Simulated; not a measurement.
# Timings for Mo2O2: PBE, PBE0 and more

Mo2O2 has 4 atoms, and is taken here as neutral and with spin multiplicity 1. A run at the PBE0-D4/def2-TZVP level (142 basis functions) finished in 11 s, on 4 threads of an Arm Neoverse V2, building on an earlier run. Every run below took under a minute.

Neighbour distances: Mo–Mo 2.84 Å, Mo–O 1.81 to 1.97 Å. Single points, run with an electronic-structure code. Settings: def2-TZVP (142 functions); no search from other starts; core potential; started from an earlier run. Hardware for each run: 4 threads of an Arm Neoverse V2.

| Method | Energy (hartree) | HOMO–LUMO gap (eV) | Wall time |
| --- | --- | --- | --- |
| PBE-D4 | −286.71948 | – | 4.5 s |
| r²SCAN-D4 | −286.77066 | 0.08 | 11 s |
| PBE0-D4 | −286.56637 | 1.33 | 11 s |

No ratio to PBE-D4 is drawn for r²SCAN-D4 or PBE0-D4, because of a start from an earlier run.

The PBE0-D4 run was launched with `dft run in.yaml --threads 4 --pin off --events-out ev --progress --plain --max-ram 3916MiB`.

Times are wall-clock times, each measured once on a shared host, where other jobs can slow it. The program was a development build of December 2026, and later builds may differ in speed. The results hold for the settings shown, and need not be converged.
